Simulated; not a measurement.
# The cost of calculations on C3H15BSi3

C3H15BSi3 has 22 atoms, and is taken here as neutral and with spin multiplicity 1. A run at the CCSD(T)/def2-SVP level (185 basis functions) finished in 6.0 s, on one NVIDIA H100 GPU and 2 threads of an AMD EPYC 7R13 (Zen 3), building on an earlier run. Every run below took under ten seconds.

Neighbour distances: Si–C 1.90 Å, B–C 1.57 to 1.58 Å, Si–H 1.50 to 1.51 Å, C–H 1.11 Å. Single points, run with an electronic-structure code. Settings: no search from other starts. Each run used one NVIDIA H100 GPU and 2 threads of an AMD EPYC 7R13 (Zen 3).

| Method | Basis | Energy (hartree) | Correlation energy (hartree) | HOMO–LUMO gap (eV) | Dipole (D) | Wall time | Notes |
| --- | --- | --- | --- | --- | --- | --- | --- |
| PBE-D4 | def2-TZVP (325 functions) | −1016.09883 | – | 5.32 | – | 4.8 s | started from an earlier run |
| revPBE-D4 | def2-TZVP (325 functions) | −1016.59152 | – | 5.39 | – | 7.0 s | started from an earlier run |
| r²SCAN-D4 | def2-TZVP (325 functions) | −1016.59506 | – | 5.90 | – | 6.5 s | started from an earlier run |
| HF | 6-31G (105 functions) | −1013.58659 | – | 14.33 | – | 6.0 s |  |
| B3LYP-D4 | 6-31G (105 functions) | −1016.60484 | – | 7.39 | – | 6.0 s |  |
| PBE0-D4 | def2-TZVP (325 functions) | −1016.22498 | – | 7.48 | 0.59 | 6.0 s | started from an earlier run; also forces |
| ωB97M-V | def2-TZVP (325 functions) | −1016.59477 | – | 11.52 | – | 8.0 s | started from an earlier run |
| B2PLYP | def2-TZVP (325 functions) | −1016.23494 | – | – | – | 7.0 s | 19 frozen orbitals; started from an earlier run |
| MP2 | def2-TZVP (325 functions) | −1014.89369 | −0.97168 | – | – | 6.5 s | 19 frozen orbitals; started from an earlier run |
| RPA@PBE | def2-TZVP (325 functions) | −1015.60833 | −1.77550 | – | – | 6.5 s | 19 frozen orbitals; started from an earlier run |
| CCSD(T) | def2-SVP (185 functions) | −1014.43251 | −0.96818 | – | – | 6.0 s | 19 frozen orbitals; started from an earlier run |

No ratio to PBE-D4/def2-TZVP is drawn for the higher levels, because of different settings or a start from an earlier run.

The CCSD(T)/def2-SVP run was launched with `dft run in.yaml --threads 2 --pin off --events-out ev --progress --plain --max-ram 32768MiB --backend cuda --devices 0, --max-vram 18GiB`.

Each time is the wall time of a single run on a shared host, where other jobs can slow it. Other jobs may have used the GPU too. The times of the program are those of a development build of December 2026. The results hold for the settings shown, and need not be converged.
